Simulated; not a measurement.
The cost of calculations on Si2NH5OF2

Si2NH5OF2 has 11 atoms, and is taken here as neutral and with spin multiplicity 1. A geometry optimisation at the PBE0-D4/6-31G* level (108 basis functions) needed 47 s, on 4 threads of an Arm Neoverse V1.

Neighbour distances at the start include: Si–F 1.59 Å, Si–O 1.68 Å, Si–N 1.82 Å, Si–H 1.46 Å. Geometry optimisation, run with an electronic-structure code. Settings: 6-31G* (108 functions). PBE0-D4 took 47 s on 4 threads of an Arm Neoverse V1. Result: energy −911.28790 hartree, dipole 2.22 D.

Neighbour distances at the start include: Si–F 1.59 Å, Si–O 1.68 Å, Si–N 1.82 Å, Si–H 1.46 Å. Geometry optimisation, run with an electronic-structure code. Settings: STO-3G (43 functions). PBE-D4 took 2.1 min on 1 thread of an Arm Neoverse V1. Result: energy −899.69907 hartree, dipole 1.36 D.

The PBE0-D4/6-31G* run was launched with:
    dft run input.yaml --threads 4 --pin off --max-ram 5120MiB --backend cpu --events-out ev --progress --plain --runs-dir out

Each time is the wall time of a single run on a host shared with other jobs, which makes it rough. The program was a development build of December 2026, and later builds may differ in speed. Unless noted, its times include a search for a lower state from other starts. The results hold for the settings shown, and need not be converged.
